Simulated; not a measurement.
# Al17N16 at 4 levels of theory: results, times and hardware

The system is a supercell of composition Al17N16 with a charge of +3 per cell. A run at the HSE06 level (33 atoms, 1×1×1 shifted k mesh) needed 4.8 s, on one NVIDIA H100 GPU and 2 threads of an AMD EPYC 7R13 (Zen 3), building on an earlier run. Every run below took under ten seconds.

Cell: 33 atoms, edges of 6.260, 6.260 and 10.035 Å, angles of 90°, 90° and 120°, 10.32 Å³ per atom. Single points with forces, computed with an electronic-structure code. Settings: a 1×1×1 shifted k mesh; no spin polarisation. Hardware for each run: one NVIDIA H100 GPU and 2 threads of an AMD EPYC 7R13 (Zen 3).
- LDA (plane waves to 420 eV with PAW (an earlier set)): 3.5 s; gap 4.95 eV, largest force 0.192 eV/Å
- PBE (plane waves to 550 eV with PAW (an earlier set)): 2.3 s; gap 5.06 eV, largest force 0.008 eV/Å
- r²SCAN (plane waves to 500 eV with PAW (an earlier set)): 3.0 s; gap 5.68 eV, largest force 0.174 eV/Å
- HSE06 (plane waves to 420 eV with PAW (an earlier set); started from an earlier run; also populations and analysis of states): 4.8 s; gap 6.48 eV, largest force 0.186 eV/Å

No ratio to PBE is drawn for r²SCAN or HSE06, since the runs differ in settings. From LDA to HSE06 the gap goes from 4.95 to 6.48 eV.

Each time is the wall time of a single run on a shared host, where other jobs can slow it. Other jobs may have used the GPU too. The times of the program are those of a development build of December 2026. Gaps lie between the cell's highest filled and lowest empty level on the k mesh. The 1×1×1 mesh is coarse, and a denser one would cost more. The results hold for the settings shown, and need not be converged.
